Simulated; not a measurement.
# CGaMgN at 2 levels of theory: results, times and hardware

CGaMgN has 4 atoms, and is taken here as neutral and with spin multiplicity 1. A run at the r²SCAN-D4/def2-SVP level (78 basis functions) needed 2.4 s, on 1 thread of an Arm Neoverse V1. Every run below took under ten seconds.

Neighbour distances: Mg–Ga 2.66 Å, Ga–C 2.17 Å, Mg–C 2.49 Å, C–N 1.17 Å. Single points, run with an electronic-structure code. Each run used 1 thread of an Arm Neoverse V1.

| Method | Basis | Energy (hartree) | Wall time | Notes |
| --- | --- | --- | --- | --- |
| r²SCAN-D4 | def2-SVP (78 functions) | −2217.28074 | 2.4 s | no search from other starts |
| HF | STO-3G (37 functions) | −2189.03613 | 1.2 s |  |

No cost ratio is given, since the runs differ in settings.

The r²SCAN-D4/def2-SVP run was launched with `dft run input.yaml --threads 1 --pin off --max-ram 2610MiB --events-out events.jsonl --progress --plain --runs-dir runs`.

Times are wall-clock times, each measured once on a shared host, where other jobs can slow it. The program was a development build of December 2026, and later builds may differ in speed. Unless noted, its times include a search for a lower state from other starts. Results belong to these settings; their convergence is not shown here.
